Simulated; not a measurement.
# How long does r²SCAN take for TaZn2N3?

The system is a crystal of composition TaZn2N3. A relaxation of cell and atoms at the r²SCAN+rVV10 level (6 atoms, 6×6×8 k mesh) finished in 2.2 min, on 2 threads of an Intel Xeon Platinum 8259CL (Cascade Lake). Every run below took under five minutes.

Starting cell: 6 atoms, space group Cmmm, edges of 6.149, 6.149 and 2.878 Å, angles of 90°, 90° and 143.9°, 10.68 Å³ per atom. Relaxation of cell and atoms, run with an electronic-structure code. Further output: fields on a grid. Settings: plane waves to 500 eV with PAW; a 6×6×8 k mesh; no spin polarisation. r²SCAN+rVV10 took 2.2 min on 2 threads of an Intel Xeon Platinum 8259CL (Cascade Lake). Result: relaxed volume 10.70 Å³/atom, no gap.

Starting cell: 6 atoms, space group Cmmm, edges of 5.977, 5.977 and 3.461 Å, angles of 90°, 90° and 142.1°, 12.66 Å³ per atom. Relaxation of cell and atoms, run with an electronic-structure code. Settings: plane waves to 420 eV with PAW; a 6×6×6 k mesh; no spin polarisation. PBEsol took 61 s on 2 threads of an Intel Xeon Platinum 8259CL (Cascade Lake). Result: relaxed volume 10.68 Å³/atom, no gap.

The r²SCAN+rVV10 run was launched with `dft run input.yaml --threads 2 --pin off --max-ram 2211MiB --backend cpu --events-out ev --progress --plain --runs-dir out`.

Each time is the wall time of a single run on a host shared with other jobs, which makes it rough. The times of the program are those of a development build of December 2026. Results belong to these settings; their convergence is not shown here.
